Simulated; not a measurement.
What HF and r²SCAN cost for Si3H5F2

Si3H5F2 (SMILES F[SiH](F)[SiH+][SiH3]) has 10 atoms, and is taken here with a charge of +1 and with spin multiplicity 1. A run at the r²SCAN-D4/def2-SVP level (107 basis functions) needed 2.6 s, on 2 threads of an Intel Xeon Platinum 8259CL (Cascade Lake). Every run below took under ten seconds.

Neighbour distances: Si–Si 2.35 to 2.40 Å, Si–F 1.59 Å, Si–H 1.44 to 1.48 Å. Single points, computed with an electronic-structure code. Each one ran with 2 threads of an Intel Xeon Platinum 8259CL (Cascade Lake).

Method     Basis                     Energy (hartree)  HOMO–LUMO gap (eV)  Wall time  Notes
r²SCAN-D4  def2-SVP (107 functions)  −1070.34105       2.64                2.6 s      no search from other starts
HF         STO-3G (42 functions)     −1055.63879       –                   0.40 s

No cost ratio is given, since the runs differ in settings.

The r²SCAN-D4/def2-SVP run was launched with:
    dft run input.yaml --threads 2 --pin off --max-ram 4350MiB --events-out events.jsonl --progress --plain --runs-dir runs

Each time is the wall time of a single run on a host shared with other jobs, which makes it rough. The program was a development build of December 2026, and later builds may differ in speed. Unless noted, its times include a search for a lower state from other starts. Results belong to these settings; their convergence is not shown here.
